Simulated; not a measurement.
# The cost of calculations on C4H3N3O

C4H3N3O (SMILES N#Cc1n[nH]cc1O) has 11 atoms, and is taken here as neutral and with spin multiplicity 1. A run at the CCSD(T)/def2-SVP level (127 basis functions) needed 36 s, on 2 threads of an Arm Neoverse V2. Every run below took under a minute.

Neighbour distances include: C–O 1.35 Å, N–N 1.32 Å, C–N 1.16 to 1.37 Å, C–C 1.39 to 1.43 Å. Single points, computed with an electronic-structure code. Each run used 2 threads of an Arm Neoverse V2.

| Method | Basis | Energy (hartree) | Correlation energy (hartree) | Wall time | Notes |
| --- | --- | --- | --- | --- | --- |
| MP2 | def2-TZVPP (290 functions) | −392.96579 | −1.44367 | 12 s | 8 frozen orbitals |
| CCSD(T) | def2-SVP (127 functions) | −392.31357 | −1.24496 | 36 s | 8 frozen orbitals |

No cost ratio is given, since the runs differ in settings.

Another geometry was used too. Neighbour distances include: C–O 1.35 Å, N–N 1.32 Å, C–N 1.15 to 1.36 Å, C–C 1.38 to 1.42 Å. Single point, run with an electronic-structure code. Settings: def2-SVP (127 functions); no search from other starts. r²SCAN-D4 took 2.6 s on 2 threads of an Arm Neoverse V2. Result: energy −393.15400 hartree, HOMO–LUMO gap 4.63 eV.

The CCSD(T)/def2-SVP run was launched with `dft run input.yaml --threads 2 --pin off --max-ram 5220MiB --events-out events.jsonl --progress --plain --runs-dir runs`.

Each time is the wall time of a single run on a host shared with other jobs, which makes it rough. The times of the program are those of a development build of December 2026. Unless noted, its times include a search for a lower state from other starts. Results belong to these settings; their convergence is not shown here.
